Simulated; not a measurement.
# How long does r²SCAN take for Si2PH2F?

Si2PH2F (SMILES F[Si]#P=[SiH2]) has 6 atoms, and is taken here as neutral and with spin multiplicity 1. A run at the r²SCAN-D4/def2-SVP level (78 basis functions) took 2.2 s, on 1 thread of an Intel Xeon at 2.7 GHz. Every run below took under ten seconds.

Neighbour distances: Si–P 2.09 to 2.23 Å, Si–F 1.64 Å, Si–H 1.46 to 1.47 Å. Single points, run with an electronic-structure code. Hardware for each run: 1 thread of an Intel Xeon at 2.7 GHz.

| Method | Basis | Energy (hartree) | HOMO–LUMO gap (eV) | Wall time | Notes |
| --- | --- | --- | --- | --- | --- |
| r²SCAN-D4 | def2-SVP (78 functions) | −1020.88805 | 1.69 | 2.2 s | no search from other starts |
| HF | STO-3G (34 functions) | −1007.22543 | – | 0.35 s |  |

No ratio is drawn from the two times, since the runs differ in settings.

The r²SCAN-D4/def2-SVP run was launched with `dft run input.yaml --threads 1 --pin off --max-ram 2610MiB --events-out events.jsonl --progress --plain --runs-dir runs`.

Each time is the wall time of a single run on a shared host, where other jobs can slow it. The times of the program are those of a development build of December 2026. Unless noted, its times include a search for a lower state from other starts. The results hold for the settings shown, and need not be converged.
